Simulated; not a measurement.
# Timings for GaBGeH3Cl: HF and r²SCAN

GaBGeH3Cl has 7 atoms, and is taken here as neutral and with spin multiplicity 1. A run at the r²SCAN-D4/def2-SVP level (111 basis functions) took 2.7 s, on 2 threads of an Intel Xeon Platinum 8259CL (Cascade Lake). Every run below took under ten seconds.

Neighbour distances include: Ga–Ge 2.74 Å, Ge–Cl 2.47 Å, Ga–Cl 2.44 Å, B–Ge 2.05 Å. Single points, computed with an electronic-structure code. Each one ran with 2 threads of an Intel Xeon Platinum 8259CL (Cascade Lake).

| Method | Basis | Energy (hartree) | HOMO–LUMO gap (eV) | Wall time | Notes |
| --- | --- | --- | --- | --- | --- |
| r²SCAN-D4 | def2-SVP (111 functions) | −4487.97558 | 2.52 | 2.7 s | no search from other starts |
| HF | STO-3G (53 functions) | −4433.26347 | – | 3.6 s |  |

No cost ratio is given, since the runs differ in settings.

The r²SCAN-D4/def2-SVP run was launched with `dft run input.yaml --threads 2 --pin off --max-ram 4350MiB --events-out events.jsonl --progress --plain --runs-dir runs`.

Times are wall-clock times, each measured once on a shared host, where other jobs can slow it. The program was a development build of December 2026, and later builds may differ in speed. Unless noted, its times include a search for a lower state from other starts. Results belong to these settings; their convergence is not shown here.
